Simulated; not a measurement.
# Timings for Mg2H2O: PBE, CCSD(T) and more

Mg2H2O has 5 atoms, and is taken here as neutral and with spin multiplicity 1. A run at the CCSD(T)/def2-TZVPP level (123 basis functions) needed 12 s, on 2 threads of an Arm Neoverse V2. Every run below took under a minute.

Neighbour distances: Mg–O 1.79 Å, Mg–H 1.70 Å. Single points, computed with an electronic-structure code. Settings: def2-TZVPP (123 functions). Hardware for each run: 2 threads of an Arm Neoverse V2.

| Method | Energy (hartree) | Correlation energy (hartree) | HOMO–LUMO gap (eV) | Wall time | Notes |
| --- | --- | --- | --- | --- | --- |
| PBE-D4 | −476.33056 | – | – | 0.80 s |  |
| r²SCAN-D4 | −476.57203 | – | – | 1.8 s |  |
| B3LYP-D4 | −476.71719 | – | – | 1.0 s |  |
| PBE0-D4 | −476.36467 | – | 6.48 | 1.1 s |  |
| ωB97M-V | −476.61476 | – | – | 4.3 s |  |
| CCSD(T) | −476.01526 | −0.69179 | – | 12 s | 3 frozen orbitals |

With matching settings and hardware, ωB97M-V took about 2.4 times as long as r²SCAN-D4, and CCSD(T) about 6.7 times.

The CCSD(T) run was launched with `dft run in.yaml --threads 2 --pin off --events-out ev --progress --plain --max-ram 4352MiB`.

Each time is the wall time of a single run on a shared host, where other jobs can slow it. The program was a development build of December 2026, and later builds may differ in speed. Unless noted, its times include a search for a lower state from other starts. Results belong to these settings; their convergence is not shown here.
